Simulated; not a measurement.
# GaAlGeH: results and run times by method

GaAlGeH has 4 atoms, and is taken here with a charge of +1 and with spin multiplicity 5, which need not be its ground state. A run at the CCSDT(Q)/cc-pVDZ level (77 basis functions) finished in 48 s, on 1 thread of an Intel Xeon at 2.6 GHz. Every run below took under a minute.

Neighbour distances: Ga–Ge 2.50 Å, Al–Ge 2.57 Å, Ga–Al 2.64 Å, Ga–H 1.58 Å. Single points, run with an electronic-structure code. Settings: cc-pVDZ (77 functions); unrestricted. Hardware for each run: 1 thread of an Intel Xeon at 2.6 GHz.

| Method | Energy (hartree) | Correlation energy (hartree) | Wall time | Notes |
| --- | --- | --- | --- | --- |
| LDA | −4237.21590 | – | 2.5 s |  |
| PBE | −4243.72846 | – | 4.0 s |  |
| r²SCAN | −4244.41408 | – | 10 s | also forces |
| HF | −4240.74660 | – | 6.0 s |  |
| B3LYP | −4244.57501 | – | 6.0 s |  |
| PBE0 | −4243.84066 | – | 7.5 s | also forces |
| r²SCANh | −4244.39478 | – | 10 s |  |
| B2PLYP | −4243.50715 | – | 6.0 s | 33 frozen orbitals |
| MP2 | −4240.87983 | −0.13323 | 4.4 s | 33 frozen orbitals |
| RPA@PBE | −4240.99989 | −0.30064 | 5.5 s | 33 frozen orbitals |
| CCSD(T) | −4240.92373 | −0.17713 | 21 s | 33 frozen orbitals; also forces |
| CCSDT(Q) | −4240.92625 | −0.17965 | 48 s | 33 frozen orbitals |

No ratio to PBE is drawn for the higher levels, because of different settings or searches for a lower state. CCSDT(Q) lies 2.52 millihartree below CCSD(T).

The CCSDT(Q) run was launched with `dft run in.yaml --threads 1 --pin off --events-out ev --progress --plain --max-ram 2393MiB`.

Times are wall-clock times, each measured once on a host shared with other jobs, which makes it rough. The program was a development build of December 2026, and later builds may differ in speed. Unless noted, its times include a search for a lower state from other starts. Results belong to these settings; their convergence is not shown here.
